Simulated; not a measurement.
# Timings for C8H12Br2FeN4: PBE, PBE0 and more

C8H12Br2FeN4 has 27 atoms, and is taken here with a charge of +2 and with spin multiplicity 5, which need not be its ground state. A run at the PBE0-D4/def2-TZVP level (585 basis functions) finished in 83 s, on 8 threads of an Intel Xeon 6975P-C (Granite Rapids). Every run below took under five minutes.

Neighbour distances include: Fe–Br 2.37 Å, Fe–N 2.14 to 2.24 Å, C–N 1.17 Å, C–C 1.45 Å. Single points, run with an electronic-structure code. Settings: def2-TZVP (585 functions); unrestricted; no search from other starts; density fitting. Hardware for each run: 8 threads of an Intel Xeon 6975P-C (Granite Rapids).

| Method | Energy (hartree) | Wall time | Notes |
| --- | --- | --- | --- |
| PBE-D4 | −6941.17495 | 13 s | started from an earlier run |
| r²SCAN-D4 | −6942.46879 | 25 s | started from an earlier run |
| PBE0-D4 | −6941.34897 | 83 s |  |

No ratio to PBE-D4 is drawn for r²SCAN-D4 or PBE0-D4, because of different settings or a start from an earlier run. ⟨S²⟩ of the unrestricted determinant reaches 6.88, against 6.00 for a pure spin state.

The PBE0-D4 run was launched with `dft run in.yaml --threads 8 --pin off --events-out ev --progress --plain --max-ram 19148MiB`.

Times are wall-clock times, each measured once on a host shared with other jobs, which makes it rough. The program was a development build of December 2026, and later builds may differ in speed. The results hold for the settings shown, and need not be converged.
